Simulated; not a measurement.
# CHAlN at 12 levels of theory: results, times and hardware

CHAlN has 4 atoms, and is taken here with a charge of +1 and with spin multiplicity 1. A run at the CCSDT(Q)/cc-pVDZ level (51 basis functions) took 4.0 min, on 1 thread of an AMD EPYC. Every run below took under five minutes.

Neighbour distances: Al–N 1.83 Å, C–N 1.21 Å, C–H 1.10 Å. Single points, run with an electronic-structure code. Settings: cc-pVDZ (51 functions). Hardware for each run: 1 thread of an AMD EPYC.

| Method | Energy (hartree) | Correlation energy (hartree) | Wall time | Notes |
| --- | --- | --- | --- | --- |
| BLYP | −335.54876 | – | 6.5 s | unrestricted |
| PBE | −335.30901 | – | 11 s | unrestricted |
| r²SCAN | −335.46717 | – | 19 s | unrestricted |
| HF | −334.52590 | – | 6.5 s | unrestricted |
| B3LYP | −335.57873 | – | 4.7 s | unrestricted |
| PBE0 | −335.32714 | – | 5.5 s | unrestricted |
| ωB97M-V | −335.52313 | – | 11 s | unrestricted |
| B2PLYP | −335.36032 | – | 11 s | 7 frozen orbitals; unrestricted |
| RPA@PBE | −335.02187 | −0.52486 | 17 s | 7 frozen orbitals; unrestricted |
| SC-NEVPT2(8,8) | −334.83355 | – | 13 s | frozen core |
| CCSD(T) | −334.88242 | −0.35695 | 22 s | 7 frozen orbitals; unrestricted |
| CCSDT(Q) | −334.88653 | −0.36106 | 4.0 min | 7 frozen orbitals; unrestricted |

No ratio to PBE is drawn for the higher levels, because of different settings or searches for a lower state. ⟨S²⟩ of the unrestricted determinant reaches 0.57, against 0.00 for a pure spin state. CCSDT(Q) lies 4.11 millihartree below CCSD(T). The T1 diagnostic reaches 0.088, so coupled cluster is less dependable here than usual.

The CCSDT(Q) run was launched with `dft run in.yaml --threads 1 --pin off --events-out ev --progress --plain --max-ram 2393MiB`.

Times are wall-clock times, each measured once on a host shared with other jobs, which makes it rough. The times of the program are those of a development build of December 2026. Unless noted, its times include a search for a lower state from other starts. Results belong to these settings; their convergence is not shown here.
